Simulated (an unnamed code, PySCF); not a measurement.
# Timings for C5H10OS: r²SCAN and more

C5H10OS (SMILES COCCC(C)=S) has 17 atoms, and is taken here as neutral and with spin multiplicity 1.

Neighbour distances: C–S 1.63 Å, C–O 1.40 to 1.41 Å, C–C 1.48 to 1.55 Å, C–H 1.09 to 1.10 Å. Single points, computed with the unnamed code. Each run used 4 threads of an Arm Neoverse V2.

| Method | Basis | Energy (hartree) | Wall time | Notes |
| --- | --- | --- | --- | --- |
| r²SCAN-D4 | def2-SVP (152 functions) | −669.42168 | 1.9 s | no search from other starts |
| HF | STO-3G (49 functions) | −659.82612 | 0.18 s |  |

No cost ratio is given, since the runs differ in settings.

Another geometry was used too. Neighbour distances: C–S 1.62 Å, C–O 1.40 to 1.41 Å, C–C 1.48 to 1.54 Å, C–H 1.09 to 1.10 Å. TDDFT calculation with polarisability and fields on a grid, run with PySCF 2.14.0 (with in-house routines). Settings: def2-SVPD (230 functions); density fitting; PBE0 (6 singlets and 2 triplets). Result: lowest singlet excitation 2.58 eV, HOMO–LUMO gap 4.35 eV.

The r²SCAN-D4/def2-SVP run was launched with `dft run input.yaml --threads 4 --pin off --max-ram 7830MiB --events-out events.jsonl --progress --plain --runs-dir runs`.

Times are wall-clock times, each measured once on a host shared with other jobs, which makes it rough. The unnamed code was a development build of December 2026, and later builds may differ in speed. Unless noted, its times include a search for a lower state from other starts. The results hold for the settings shown, and need not be converged.
